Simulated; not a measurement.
GaAl at 12 levels of theory: results, times and hardware

GaAl has 2 atoms, and is taken here as neutral and with spin multiplicity 1. A run at the CCSDT(Q)/aug-cc-pVDZ level (63 basis functions) took 8.0 s, on 1 thread of an Arm Neoverse V2.

No bond of normal length joins Al and Ga, which come within 3.24 Å. Single points, run with an electronic-structure code. Settings: aug-cc-pVDZ (63 functions). Hardware for each run: 1 thread of an Arm Neoverse V2.

Method    Energy (hartree)  Correlation energy (hartree)  Wall time  Notes
LDA       −2163.09200       –                             10 s       unrestricted
PBE       −2166.75513       –                             23 s       unrestricted
r²SCAN    −2167.13095       –                             69 s       unrestricted
HF        −2165.08540       –                             6.5 s      unrestricted
B3LYP     −2167.25477       –                             29 s       unrestricted
PBE0      −2166.81165       –                             23 s       unrestricted
ωB97M-V   −2167.05810       –                             55 s       unrestricted
B2PLYP    −2166.64468       –                             15 s       19 frozen orbitals; unrestricted
MP2       −2165.15225       −0.08289                      1.7 s      19 frozen orbitals; unrestricted; no search from other starts
RPA@PBE   −2165.24779       −0.18848                      24 s       19 frozen orbitals; unrestricted
CCSD(T)   −2165.19226       −0.10687                      56 s       19 frozen orbitals; unrestricted
CCSDT(Q)  −2165.19231       −0.12295                      8.0 s      19 frozen orbitals

No ratio to PBE is drawn for the higher levels, because of different settings or searches for a lower state. ⟨S²⟩ of the unrestricted determinant reaches 1.03, against 0.00 for a pure spin state. The T1 diagnostic reaches 0.086, so coupled cluster is less dependable here than usual.

The CCSDT(Q) run was launched with:
    dft run in.yaml --threads 1 --pin off --events-out ev --progress --plain --max-ram 2393MiB

Each time is the wall time of a single run on a host shared with other jobs, which makes it rough. The times of the program are those of a development build of December 2026. Unless noted, its times include a search for a lower state from other starts. Results belong to these settings; their convergence is not shown here.
